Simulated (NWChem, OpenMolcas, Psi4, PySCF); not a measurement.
# What PBE and CCSD(T) cost for CH7GaSi

CH7GaSi (SMILES [CH3][GaH][SiH3]) has 10 atoms, and is taken here as neutral and with spin multiplicity 1. A run at the CCSD(T)/6-31G* level (78 basis functions) finished in 13 s in Psi4, on 1 thread of an Intel Xeon 6975P-C (Granite Rapids).

Neighbour distances include: Ga–Si 2.42 Å, Ga–C 1.97 Å, Ga–H 1.58 Å, Si–H 1.49 Å. Single points, computed with Psi4 1.11. Settings: 6-31G* (78 functions).

| Method | Energy (hartree) | Correlation energy (hartree) | HOMO–LUMO gap (eV) | Dipole (D) | Wall time | Hardware | Notes |
| --- | --- | --- | --- | --- | --- | --- | --- |
| PBE | −2255.83044 | – | 3.73 | 1.04 | 36 s | 1 thread, AMD EPYC 7R43 (Zen 3) | also forces |
| r²SCAN | −2256.27032 | – | 4.21 | 0.98 | 1.8 min | 1 thread, AMD EPYC 7R43 (Zen 3) | also forces |
| HF | −2253.80168 | – | 10.79 | 0.87 | 6.0 s | 1 thread, Intel Xeon 6975P-C (Granite Rapids) | also forces |
| B3LYP | −2256.42174 | – | 5.12 | 0.97 | 24 s | 1 thread, AMD EPYC 7R43 (Zen 3) | also forces |
| HSE06 | −2255.93123 | – | 4.80 | 0.98 | 76 s | 1 thread, AMD EPYC 7R43 (Zen 3) | also forces |
| PBE0 | −2255.91510 | – | 5.60 | 0.98 | 34 s | 1 thread, AMD EPYC 7R43 (Zen 3) |  |
| DSD-PBEP86 | −2255.11686 | – | – | – | 11 s | 1 thread, Intel Xeon 6975P-C (Granite Rapids) | 15 frozen orbitals; density fitting for correlation |
| MP2 | −2254.25149 | −0.44981 | – | – | 5.7 s | 1 thread, Intel Xeon 6975P-C (Granite Rapids) | 15 frozen orbitals |
| MP3 | −2254.25964 | −0.45797 | – | – | 5.1 s | 1 thread, Intel Xeon 6975P-C (Granite Rapids) | 15 frozen orbitals |
| CCSD | −2254.28066 | −0.47898 | – | – | 11 s | 1 thread, Intel Xeon 6975P-C (Granite Rapids) | 15 frozen orbitals |
| CCSD(T) | −2254.29234 | −0.49067 | – | – | 13 s | 1 thread, Intel Xeon 6975P-C (Granite Rapids) | 15 frozen orbitals |

At the same numerical settings on the same kind of machine, CCSD(T) took about 2.3 times as long as MP2. No ratio to MP2 is drawn for MP3, because of possibly different loads on the hosts. MP2 gives 92 % of the correlation energy of CCSD(T).

The geometry is the same as above. Single points, run with PySCF 2.14.0.

| Method | Basis | Energy (hartree) | Correlation energy (hartree) | HOMO–LUMO gap (eV) | Dipole (D) | Hardware | Notes |
| --- | --- | --- | --- | --- | --- | --- | --- |
| PBE | 6-31G* (78 functions) | −2255.83044 | – | 3.73 | 1.04 | 1 thread, Arm Neoverse V2 |  |
| r²SCAN | 6-31G* (78 functions) | −2256.27053 | – | 4.21 | 0.98 | 1 thread, Arm Neoverse V2 |  |
| B3LYP | 6-31G* (78 functions) | −2256.42174 | – | 5.12 | 0.97 | 1 thread, Arm Neoverse V2 |  |
| B2PLYP | 6-31G* (78 functions) | −2255.77695 | – | – | – | 1 thread, Arm Neoverse V2 | 15 frozen orbitals |
| MP2 | STO-3G (39 functions) | −2228.09328 | −0.13916 | – | – | 1 thread, Intel Xeon at 2.5 GHz (Skylake/Cascade Lake) | 15 frozen orbitals; also forces |
| CCSD(T) | 6-31G* (78 functions) | −2254.29234 | −0.49067 | – | – | 1 thread, Arm Neoverse V2 | 15 frozen orbitals |

The geometry is the same as above. Single points, run with OpenMolcas 26.06. Settings: 6-31G* (78 functions). Each run used 1 thread of an Intel Xeon Platinum 8259CL (Cascade Lake).

| Method | Energy (hartree) | Correlation energy (hartree) | HOMO–LUMO gap (eV) | Dipole (D) | Notes |
| --- | --- | --- | --- | --- | --- |
| PBE | −2255.83044 | – | 3.73 | 1.04 | also forces |
| r²SCAN | −2256.27041 | – | 4.21 | 0.98 | also forces |
| HF | −2253.80168 | – | 10.79 | 0.87 | also forces |
| B3LYP | −2256.42174 | – | 5.12 | 0.97 | also forces |
| B2PLYP | −2255.77695 | – | – | – | 15 frozen orbitals |
| MP2 | −2254.25149 | −0.44981 | – | – | 15 frozen orbitals |
| CCSD(T) | −2254.29234 | −0.49067 | – | – | 15 frozen orbitals |

MP2 gives 92 % of the correlation energy of CCSD(T).

The geometry is the same as above. Single points, computed with NWChem 7.3.0. Settings: 6-31G* (78 functions). Each run used 1 thread of an Intel Xeon 6975P-C (Granite Rapids).

| Method | Energy (hartree) | Correlation energy (hartree) | HOMO–LUMO gap (eV) | Dipole (D) | Notes |
| --- | --- | --- | --- | --- | --- |
| HF | −2253.80168 | – | – | – | also forces |
| B3LYP | −2256.42174 | – | 5.12 | 0.97 | also forces |
| MP2 | −2254.25149 | −0.44981 | – | – | 15 frozen orbitals; also forces |
| CCSD(T) | −2254.29234 | −0.49067 | – | – | 15 frozen orbitals |

No ratio to HF is drawn for B3LYP, MP2 or CCSD(T), since the runs differ in settings. MP2 gives 92 % of the correlation energy of CCSD(T).

The CCSD(T)/6-31G* (Psi4) run was launched with `psi4 -i ch7gasi.in -o ch7gasi.out -n 1`.

Each time is the wall time of a single run on a shared host, where other jobs can slow it. Results belong to these settings; their convergence is not shown here.
